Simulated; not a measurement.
How long does HSE06 take for In16NO23?

The system is a supercell of composition In16NO23 with a charge of +1 per cell. A run at the HSE06 level (40 atoms, 1×1×1 shifted k mesh) finished in 5.2 min, on 8 threads of an AMD EPYC 7R43 (Zen 3), building on an earlier run.

Cell: 40 atoms, edges of 8.910 Å, angles of 109.5°, 13.61 Å³ per atom. Single points with forces, run with an electronic-structure code. Settings: a 1×1×1 shifted k mesh; spin-polarised; total moment held. Each one ran with 8 threads of an AMD EPYC 7R43 (Zen 3).

Method  Basis                         Gap (eV)  Largest force (eV/Å)  Net moment (μB)  Wall time  Notes
PBE     PAW (an earlier set), 550 eV  0.34      0.014                 2.00             26 s
r²SCAN  PAW (an earlier set), 500 eV  0.60      0.367                 2.00             29 s
HSE06   PAW (an earlier set), 420 eV  1.54      0.836                 2.00             5.2 min    started from an earlier run; also populations, field gradients and analysis of states

No ratio to PBE is drawn for r²SCAN or HSE06, since the runs differ in settings.

The HSE06 run was launched with:
    dft run input.yaml --threads 8 --pin off --max-ram 18841MiB --backend cpu --events-out ev --progress --plain --runs-dir out

Each time is the wall time of a single run on a host shared with other jobs, which makes it rough. The times of the program are those of a development build of December 2026. With spin, its times can include a search for a lower state. Gaps lie between the cell's highest filled and lowest empty level on the k mesh. The 1×1×1 mesh is coarse, and a denser one would cost more. Results belong to these settings; their convergence is not shown here.
